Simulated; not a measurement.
# The cost of calculations on C2H4FNOS

C2H4FNOS (SMILES NC(O)(F)C=S) has 10 atoms, and is taken here as neutral and with spin multiplicity 1. A run at the CCSD(T)/def2-TZVPP level (253 basis functions) needed 4.3 min, on 4 threads of an Arm Neoverse V1. Every run below took under five minutes.

Neighbour distances include: C–S 1.60 Å, C–F 1.39 Å, C–O 1.38 Å, C–N 1.41 Å. Single points, computed with an electronic-structure code. Each run used 4 threads of an Arm Neoverse V1.

| Method | Basis | Energy (hartree) | Correlation energy (hartree) | HOMO–LUMO gap (eV) | Dipole (D) | Wall time | Notes |
| --- | --- | --- | --- | --- | --- | --- | --- |
| PBE-D4 | def2-TZVPP (253 functions) | −706.25893 | – | 1.98 | 1.27 | 2.7 s | also forces |
| r²SCAN-D4 | def2-TZVPP (253 functions) | −706.57746 | – | 2.30 | 1.32 | 5.5 s | also forces |
| B3LYP-D4 | def2-TZVPP (253 functions) | −706.78397 | – | 3.75 | 1.14 | 4.8 s | also forces |
| PBE0-D4 | def2-TZVPP (253 functions) | −706.29284 | – | 4.18 | – | 3.3 s |  |
| ωB97X-V | def2-TZVPP (253 functions) | −706.59463 | – | 8.83 | – | 8.0 s |  |
| B2PLYP | def2-TZVPP (253 functions) | −706.41709 | – | – | – | 7.5 s | 10 frozen orbitals |
| MP2 | def2-QZVPP (475 functions) | −705.77309 | −1.28313 | – | – | 28 s | 10 frozen orbitals |
| CCSD(T) | def2-TZVPP (253 functions) | −705.73425 | −1.26891 | – | – | 4.3 min | 10 frozen orbitals |

At the same numerical settings on the same kind of machine, r²SCAN-D4/def2-TZVPP took about 2.0 times as long as PBE-D4/def2-TZVPP, and B3LYP-D4/def2-TZVPP about 1.8 times. No ratio to PBE-D4/def2-TZVPP is drawn for the other higher levels, since the runs differ in settings.

The CCSD(T)/def2-TZVPP run was launched with `dft run in.yaml --threads 4 --pin off --events-out ev --progress --plain --max-ram 10444MiB`.

Times are wall-clock times, each measured once on a shared host, where other jobs can slow it. The times of the program are those of a development build of December 2026. Unless noted, its times include a search for a lower state from other starts. Results belong to these settings; their convergence is not shown here.
